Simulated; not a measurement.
The cost of calculations on Cu14Si

The system is a supercell of composition Cu14Si. A run at the r²SCAN level (15 atoms, 4×4×4 k mesh) needed 22 s, on 8 threads of an Intel Xeon 6975P-C (Granite Rapids). Every run below took under a minute.

Cell: 15 atoms, edges of 6.288 Å, angles of 109.5°, 12.76 Å³ per atom. Single points with forces, computed with an electronic-structure code. Settings: a 4×4×4 k mesh; no spin polarisation. Each one ran with 8 threads of an Intel Xeon 6975P-C (Granite Rapids).

Method  Basis                         Gap (eV)  Largest force (eV/Å)  Wall time
LDA     PAW (an earlier set), 420 eV  none      0.123                 15 s
PBEsol  PAW (an earlier set), 420 eV  none      0.073                 15 s
r²SCAN  PAW (an earlier set), 500 eV  none      0.055                 22 s

No ratio to LDA is drawn for r²SCAN, since the runs differ in settings.

The r²SCAN run was launched with:
    dft run input.yaml --threads 8 --pin off --max-ram 19783MiB --backend cpu --events-out ev --progress --plain --runs-dir out

Times are wall-clock times, each measured once on a host shared with other jobs, which makes it rough. The program was a development build of December 2026, and later builds may differ in speed. Results belong to these settings; their convergence is not shown here.
